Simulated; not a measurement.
Timings for MgGeP2: PBEsol and r²SCAN

The system is a crystal of composition MgGeP2. A relaxation of cell and atoms at the r²SCAN+rVV10 level (8 atoms, 6×4×4 k mesh) took 90 s, on 4 threads of an Arm Neoverse N1. Every run below took under five minutes.

Starting cell: 8 atoms, space group Pmc2_1, edges of 3.834, 7.080 and 6.478 Å, angles of 90°, 21.98 Å³ per atom. Relaxation of cell and atoms, computed with an electronic-structure code. Settings: plane waves to 500 eV with PAW; a 6×4×4 k mesh; no spin polarisation. r²SCAN+rVV10 took 90 s on 4 threads of an Arm Neoverse N1. Result: relaxed volume 21.93 Å³/atom, gap 0.69 eV.

Starting cell: 8 atoms, space group Pmc2_1, edges of 3.800, 6.583 and 6.206 Å, angles of 90°, 19.41 Å³ per atom. Relaxation of cell and atoms, computed with an electronic-structure code. Further output: fields on a grid. Settings: plane waves to 420 eV with PAW; a 6×4×4 k mesh; no spin polarisation. PBEsol took 1.7 min on 4 threads of an Arm Neoverse N1. Result: relaxed volume 21.98 Å³/atom, gap 0.32 eV.

The r²SCAN+rVV10 run was launched with:
    dft run input.yaml --threads 4 --pin off --max-ram 4608MiB --backend cpu --events-out ev --progress --plain --runs-dir out

Each time is the wall time of a single run on a shared host, where other jobs can slow it. The times of the program are those of a development build of December 2026. Gaps are read on the k mesh, which can miss the band edges. The results hold for the settings shown, and need not be converged.
